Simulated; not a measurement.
# CH10Ge2OSi at 2 levels of theory: results, times and hardware

CH10Ge2OSi (SMILES CO[SiH2][GeH2][GeH3]) has 15 atoms, and is taken here as neutral and with spin multiplicity 3, which need not be its ground state. A run at the PBE0/def2-SVPD level (223 basis functions) took 72 s, on 2 threads of an Intel Xeon at 2.5 GHz (Skylake/Cascade Lake).

Neighbour distances include: Ge–Ge 2.42 Å, Ge–Si 2.39 Å, Si–O 1.67 Å, C–O 1.41 Å. Single point, run with an electronic-structure code. Settings: def2-SVPD (223 functions); unrestricted. PBE0 took 72 s on 2 threads of an Intel Xeon at 2.5 GHz (Skylake/Cascade Lake). Result: energy −4561.20456 hartree.

Another geometry was used too. Neighbour distances include: Ge–Ge 2.39 Å, Ge–Si 2.35 Å, Si–O 1.62 Å, C–O 1.39 Å. Single point, run with an electronic-structure code. Settings: def2-SVP (160 functions); unrestricted; no search from other starts. r²SCAN-D4 took 14 s on 2 threads of an Intel Xeon at 2.5 GHz (Skylake/Cascade Lake). Result: energy −4561.86753 hartree.

The PBE0/def2-SVPD run was launched with `dft run input.yaml --threads 2 --pin off --max-ram 5220MiB --events-out events.jsonl --progress --plain --runs-dir runs`.

Times are wall-clock times, each measured once on a shared host, where other jobs can slow it. The times of the program are those of a development build of December 2026. Unless noted, its times include a search for a lower state from other starts. The results hold for the settings shown, and need not be converged.
